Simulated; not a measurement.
# What BLYP and CCSD(T) cost for C4H12GeS4

C4H12GeS4 (SMILES C[S][Ge]([S]C)([S]C)[S]C) has 21 atoms, and is taken here as neutral and with spin multiplicity 1. A run at the CCSD(T)/def2-TZVPP level (508 basis functions) took 67 s, on one NVIDIA H100 GPU and 4 threads of an AMD EPYC 7R13 (Zen 3). Every run below took under five minutes.

Neighbour distances: Ge–S 2.21 Å, C–S 1.81 Å, C–H 1.09 Å. Single points, computed with an electronic-structure code. Each run used one NVIDIA H100 GPU and 4 threads of an AMD EPYC 7R13 (Zen 3).

| Method | Basis | Energy (hartree) | Correlation energy (hartree) | HOMO–LUMO gap (eV) | Wall time | Notes |
| --- | --- | --- | --- | --- | --- | --- |
| BLYP-D4 | def2-TZVPP (508 functions) | −3829.64426 | – | 3.89 | 2.2 s |  |
| revPBE-D4 | def2-TZVPP (508 functions) | −3829.21808 | – | 4.01 | 2.3 s |  |
| B97M-V | def2-TZVPP (508 functions) | −3828.86599 | – | 4.61 | 6.5 s |  |
| r²SCAN-D4 | def2-TZVPP (508 functions) | −3829.44569 | – | 4.43 | 5.5 s | also forces |
| HSE06-D4 | def2-TZVPP (508 functions) | −3828.62507 | – | 5.30 | 3.1 s |  |
| LC-ωPBE | def2-TZVPP (508 functions) | −3828.81716 | – | 10.96 | 4.3 s |  |
| PBE0-D4 | def2-TZVPP (508 functions) | −3828.66504 | – | 6.07 | 4.9 s |  |
| PBE-QIDH | def2-TZVPP (508 functions) | −3827.95490 | – | – | 4.0 s | 33 frozen orbitals |
| MP2 | def2-QZVPP (957 functions) | −3826.30190 | −2.04382 | – | 8.5 s | 33 frozen orbitals |
| RPA@PBE | def2-TZVPP (508 functions) | −3826.80684 | −2.76542 | – | 5.5 s | 33 frozen orbitals |
| CCSD(T) | def2-TZVPP (508 functions) | −3826.01348 | −1.84781 | – | 67 s | 33 frozen orbitals |

No ratio to BLYP-D4/def2-TZVPP is drawn for the higher levels, because of different settings or a GPU on a shared host.

The CCSD(T)/def2-TZVPP run was launched with `dft run in.yaml --threads 4 --pin off --events-out ev --progress --plain --max-ram 46080MiB --backend cuda --devices 0, --max-vram 37GiB`.

Each time is the wall time of a single run on a shared host, where other jobs can slow it. Other jobs may have used the GPU too. The program was a development build of December 2026, and later builds may differ in speed. Unless noted, its times include a search for a lower state from other starts. Results belong to these settings; their convergence is not shown here.
